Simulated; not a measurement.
# How long does r²SCAN take for C7H5NO?

C7H5NO (SMILES C=Cc1occc1C#N) has 14 atoms, and is taken here as neutral and with spin multiplicity 1. A run at the r²SCAN-D4/def2-SVP level (151 basis functions) finished in 2.4 s, on 4 threads of an Arm Neoverse V1.

Neighbour distances: C–O 1.34 to 1.35 Å, C–N 1.15 Å, C–C 1.33 to 1.44 Å, C–H 1.07 to 1.08 Å. Single points, computed with an electronic-structure code. Each run used 4 threads of an Arm Neoverse V1.
- r²SCAN-D4 (def2-SVP, 151 functions; no search from other starts): 2.4 s; energy −399.15118 hartree
- HF (STO-3G, 50 functions): 0.24 s; energy −392.24728 hartree

No cost ratio is given, since the runs differ in settings.

The r²SCAN-D4/def2-SVP run was launched with `dft run input.yaml --threads 4 --pin off --max-ram 7830MiB --events-out events.jsonl --progress --plain --runs-dir runs`.

Times are wall-clock times, each measured once on a shared host, where other jobs can slow it. The program was a development build of December 2026, and later builds may differ in speed. Unless noted, its times include a search for a lower state from other starts. The results hold for the settings shown, and need not be converged.
